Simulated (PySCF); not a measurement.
# C5H2F3NO2 at 3 levels of theory: results, times and hardware

C5H2F3NO2 (SMILES O=C(c1ccno1)C(F)(F)F) has 13 atoms, and is taken here as neutral and with spin multiplicity 1. An NMR calculation at the PBE0/pcSseg-1 level (197 basis functions) took 31 s in PySCF, on 1 thread of an Arm Neoverse V2.

Neighbour distances include: N–O 1.33 Å, C–F 1.33 to 1.34 Å, C–O 1.20 to 1.35 Å, C–N 1.31 Å. NMR calculations, run with PySCF 2.14.0 (with in-house routines). Settings: pcSseg-1 (197 functions); density fitting. Each one ran with 1 thread of an Arm Neoverse V2.

| Method | Mean C shielding (ppm) | Mean H shielding (ppm) | HOMO–LUMO gap (eV) | Wall time | Notes |
| --- | --- | --- | --- | --- | --- |
| PW91 | 32.2 | 23.68 | 3.16 | 61 s | also field gradients and a triplet excitation |
| BHandHLYP | 34.5 | 23.60 | 7.57 | 27 s |  |
| PBE0 | 36.6 | 23.52 | 5.64 | 31 s | also field gradients |

No ratio to PW91 is drawn for BHandHLYP or PBE0, since the runs differ in settings.

Times are wall-clock times, each measured once on a shared host, where other jobs can slow it. The results hold for the settings shown, and need not be converged.
